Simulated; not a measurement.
What PBE and PBE0 cost for KBr2

KBr2 has 3 atoms, and is taken here as neutral and with spin multiplicity 2. A run at the PBE0-D4/def2-TZVPD level (150 basis functions) needed 39 s, on 4 threads of an Intel Xeon at 2.5 GHz, building on an earlier run. Every run below took under a minute.

Neighbour distances: K–Br 3.02 Å. Single points, run with an electronic-structure code. Settings: def2-TZVPD (150 functions); unrestricted; no search from other starts; started from an earlier run. Hardware for each run: 4 threads of an Intel Xeon at 2.5 GHz.

Method     Energy (hartree)  Wall time
PBE-D4     −5747.31904       20 s
r²SCAN-D4  −5748.24242       26 s
PBE0-D4    −5747.53287       39 s

No ratio to PBE-D4 is drawn for r²SCAN-D4 or PBE0-D4, because of a start from an earlier run.

The PBE0-D4 run was launched with:
    dft run in.yaml --threads 4 --pin off --events-out ev --progress --plain --max-ram 3916MiB

Each time is the wall time of a single run on a host shared with other jobs, which makes it rough. The times of the program are those of a development build of December 2026. Results belong to these settings; their convergence is not shown here.
